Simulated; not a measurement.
# How long does CCSD(T) take for C4H7NSSi?

C4H7NSSi (SMILES [SiH3]c1cccn1S) has 14 atoms, and is taken here as neutral and with spin multiplicity 1. A run at the CCSD(T)/def2-SVP level (141 basis functions) needed 12 s, on 2 threads of an Intel Xeon 6975P-C (Granite Rapids).

Neighbour distances include: N–S 1.72 Å, Si–C 1.86 Å, C–N 1.38 to 1.40 Å, C–C 1.38 to 1.43 Å. Single points, computed with an electronic-structure code. Each one ran with 2 threads of an Intel Xeon 6975P-C (Granite Rapids).
- MP2 (def2-TZVPP, 337 functions; 15 frozen orbitals): 12 s; energy −897.66367 hartree, correlation energy −1.14434 hartree
- CCSD(T) (def2-SVP, 141 functions; 15 frozen orbitals): 12 s; energy −897.06928 hartree, correlation energy −1.02149 hartree

No ratio is drawn from the two times, since the runs differ in settings.

Another geometry was used too. Neighbour distances include: N–S 1.70 Å, Si–C 1.87 Å, C–N 1.36 to 1.38 Å, C–C 1.36 to 1.41 Å. Single point, run with an electronic-structure code. Settings: def2-SVP (141 functions); no search from other starts. r²SCAN-D4 took 1.7 s on 2 threads of an Intel Xeon 6975P-C (Granite Rapids). Result: energy −898.49409 hartree, HOMO–LUMO gap 4.64 eV.

The CCSD(T)/def2-SVP run was launched with `dft run input.yaml --threads 2 --pin off --max-ram 5220MiB --events-out events.jsonl --progress --plain --runs-dir runs`.

Times are wall-clock times, each measured once on a shared host, where other jobs can slow it. The program was a development build of December 2026, and later builds may differ in speed. Unless noted, its times include a search for a lower state from other starts. The results hold for the settings shown, and need not be converged.
